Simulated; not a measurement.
SiO2 at 6 levels of theory: results, times and hardware

The system is a crystal of composition SiO2. A run at the G₀W₀@PBEsol level (12 atoms, 4×4×4 k mesh) needed 36 s, on one NVIDIA H100 GPU and 2 threads of an AMD EPYC 7R13 (Zen 3).

Cell: 12 atoms, space group Imma, edges of 7.030 Å, angles of 136.2°, 94.4° and 101.6°, 18.55 Å³ per atom. Single points, run with an electronic-structure code. Settings: a 4×4×4 k mesh; no spin polarisation.

Method       Basis        Gap (eV)  Pressure (GPa)  Largest force (eV/Å)  Wall time  Hardware                                            Notes
PBE          PAW, 420 eV  5.49      3.4             0.305                 5.9 s      4 threads, Arm Neoverse N1                          also forces and stress
r²SCAN       PAW, 500 eV  6.19      0.1             0.060                 5.4 s      2 threads, AMD EPYC 9R45 (Zen 5)                    also forces and stress
HSE06        PAW, 420 eV  7.18      −0.1            0.057                 61 s       1 × NVIDIA H100 + 2 threads, AMD EPYC 7R13 (Zen 3)  also forces, stress and bands on a path
PBE0         PAW, 420 eV  7.94      −0.2            0.055                 58 s       1 × NVIDIA H100 + 2 threads, AMD EPYC 7R13 (Zen 3)  also forces, stress and bands on a path
G₀W₀@PBEsol  PAW, 420 eV  8.47      –               –                     36 s       1 × NVIDIA H100 + 2 threads, AMD EPYC 7R13 (Zen 3)  431 empty bands; screening to 90 eV; contour deformation

No ratio to PBE is drawn for the higher levels, since the runs differ in hardware and settings. The gap is 1.69 eV wider with HSE06 than with PBE. The 8.47 eV of G₀W₀@PBEsol is a quasiparticle gap; its starting point has 5.56 eV.

The starting cell is the same as above. Relaxations of cell and atoms, run with an electronic-structure code. Settings: a 6×6×6 k mesh; no spin polarisation.

Method  Basis        Relaxed volume (Å³/atom)  Gap (eV)  Wall time  Hardware
LDA     PAW, 420 eV  18.32                     5.43      1.8 min    4 threads, Intel Xeon at 2.5 GHz (Skylake/Cascade Lake)
r²SCAN  PAW, 500 eV  18.55                     6.18      63 s       4 threads, Arm Neoverse V2

No ratio is drawn from the two times, since the runs differ in hardware and settings.

The r²SCAN (relaxation) run was launched with:
    dft run input.yaml --threads 4 --pin off --max-ram 11264MiB --backend cpu --events-out ev --progress --plain --runs-dir out

Times are wall-clock times, each measured once on a shared host, where other jobs can slow it. Other jobs may have used the GPU too. The times of the program are those of a development build of December 2026. Gaps are read on the k mesh, which can miss the band edges. The results hold for the settings shown, and need not be converged.
